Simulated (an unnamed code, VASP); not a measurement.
# How long does PBE0 take for MgCdC2O6?

The system is a crystal of composition MgCdC2O6. A run at the PBE0 level (10 atoms, 3×3×3 k mesh) took 27 min in VASP, with 1 MPI rank on an Intel Xeon Platinum 8488C (Sapphire Rapids).

Cell: 10 atoms, space group R-3, edges of 6.930 Å, angles of 43.7°, 14.43 Å³ per atom. Single points with forces, stress and bands on a path, run with the unnamed code. Settings: a 6×6×6 k mesh; no spin polarisation. Each run used 2 threads of an Arm Neoverse V2.
- PBE (plane waves to 420 eV with PAW): gap 2.58 eV, pressure 3.6 GPa, largest force 0.534 eV/Å
- r²SCAN (plane waves to 500 eV with PAW): gap 3.18 eV, pressure 0.0 GPa, largest force 0.004 eV/Å

Another cell: 10 atoms, edges of 4.791, 4.791 and 5.915 Å, angles of 113.9°, 113.9° and 60°, 10.39 Å³ per atom. Single point with forces and stress, computed with VASP 6.6.1. Settings: plane waves to 520 eV with PAW (C, Cd, Mg, O); a 3×3×3 k mesh; no spin polarisation. PBE0 (PRECFOCK = Fast) took 27 min with 1 MPI rank on an Intel Xeon Platinum 8488C (Sapphire Rapids). Result: no gap, pressure 45.0 GPa, largest force 8.817 eV/Å.

The forces show that the atoms are well away from equilibrium. The time of PBE0 includes a first step with PBE, which took 30 s. A busy host probably lengthened the run of PBE0.

Each step of the PBE0 run was launched with `mpirun -np 1 vasp_std > vasp.out`.

Each time is the wall time of a single run on a host shared with other jobs, which makes it rough. The unnamed code was a development build of December 2026. Gaps are read on the k mesh, which can miss the band edges. The 3×3×3 mesh is coarse, and a denser one would cost more. Results belong to these settings; their convergence is not shown here.
